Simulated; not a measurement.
# The cost of calculations on CH8OSiSn

CH8OSiSn (SMILES [SiH3]C[O][SnH3]) has 12 atoms, and is taken here as neutral and with spin multiplicity 1. A run at the CCSD(T)/def2-TZVPP level (266 basis functions) needed 5.3 min, on 4 threads of an Arm Neoverse V1.

Neighbour distances include: Sn–O 1.97 Å, Si–C 1.89 Å, C–O 1.41 Å, Sn–H 1.70 to 1.71 Å. Single points, run with an electronic-structure code. Settings: core potential. Each run used 4 threads of an Arm Neoverse V1.

| Method | Basis | Energy (hartree) | Correlation energy (hartree) | HOMO–LUMO gap (eV) | Dipole (D) | Wall time | Notes |
| --- | --- | --- | --- | --- | --- | --- | --- |
| PBE-D4 | def2-TZVPP (266 functions) | −621.66029 | – | 4.79 | 1.99 | 3.4 s | also forces |
| r²SCAN-D4 | def2-TZVPP (266 functions) | −621.94639 | – | 5.46 | 2.05 | 6.0 s | also forces |
| B3LYP-D4 | def2-TZVPP (266 functions) | −622.07583 | – | 6.55 | 2.06 | 7.0 s | also forces |
| PBE0-D4 | def2-TZVPP (266 functions) | −621.70953 | – | 7.00 | – | 4.6 s |  |
| ωB97X-V | def2-TZVPP (266 functions) | −621.85876 | – | 11.18 | – | 11 s |  |
| B2PLYP | def2-TZVPP (266 functions) | −621.53197 | – | – | – | 8.0 s | 11 frozen orbitals |
| MP2 | def2-QZVPP (506 functions) | −620.84581 | −1.12997 | – | – | 26 s | 11 frozen orbitals |
| CCSD(T) | def2-TZVPP (266 functions) | −620.64930 | −0.95063 | – | – | 5.3 min | 11 frozen orbitals |

On like hardware and at like settings, r²SCAN-D4/def2-TZVPP took about 1.8 times as long as PBE-D4/def2-TZVPP, and B3LYP-D4/def2-TZVPP about 2.1 times. No ratio to PBE-D4/def2-TZVPP is drawn for the other higher levels, since the runs differ in settings.

The CCSD(T)/def2-TZVPP run was launched with `dft run in.yaml --threads 4 --pin off --events-out ev --progress --plain --max-ram 10444MiB`.

Each time is the wall time of a single run on a shared host, where other jobs can slow it. The times of the program are those of a development build of December 2026. Unless noted, its times include a search for a lower state from other starts. Results belong to these settings; their convergence is not shown here.
